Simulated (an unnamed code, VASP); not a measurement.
# NaCdI3 at 4 levels of theory: results, times and hardware

The system is a crystal of composition NaCdI3. A run at the HSE06 level (5 atoms, 2×2×2 k mesh) took 18 s in the unnamed code, on 4 threads of an Arm Neoverse V1.

Cell: 5 atoms, space group Pm-3m, edges of 5.918 Å, angles of 90°, 41.46 Å³ per atom. Single points with forces and stress, run with the unnamed code. Settings: no spin polarisation.

| Method | Basis | k mesh | Gap (eV) | Pressure (GPa) | Wall time | Hardware | Notes |
| --- | --- | --- | --- | --- | --- | --- | --- |
| PBE | PAW, 420 eV | 4×4×4 | none | 0.5 | 2.1 s | 4 threads, Arm Neoverse V1 |  |
| r²SCAN | PAW, 500 eV | 4×4×4 | 0.18 | 0.0 | 13 s | 2 threads, Arm Neoverse V1 | also bands on a path |
| HSE06 | PAW, 420 eV | 2×2×2 | 0.56 | 0.2 | 18 s | 4 threads, Arm Neoverse V1 |  |

No ratio to PBE is drawn for r²SCAN or HSE06, since the runs differ in hardware or settings.

Starting cell: 5 atoms, space group Pm-3m, edges of 5.838 Å, angles of 90°, 39.80 Å³ per atom. Relaxation of cell and atoms, run with VASP 6.6.1. Settings: plane waves to 550 eV with PAW (Cd, I, Na_pv); a 4×4×4 k mesh; no spin polarisation. r²SCAN+rVV10 result: relaxed volume 40.77 Å³/atom, gap 0.17 eV.

r²SCAN+rVV10 includes a first relaxation with PBE.

The HSE06 run was launched with `dft run input.yaml --threads 4 --pin off --max-ram 4608MiB --backend cpu --events-out ev --progress --plain --runs-dir out`.

Each time is the wall time of a single run on a host shared with other jobs, which makes it rough. The times of the unnamed code are those of a development build of December 2026. Gaps are read on the k mesh, which can miss the band edges. Results belong to these settings; their convergence is not shown here.
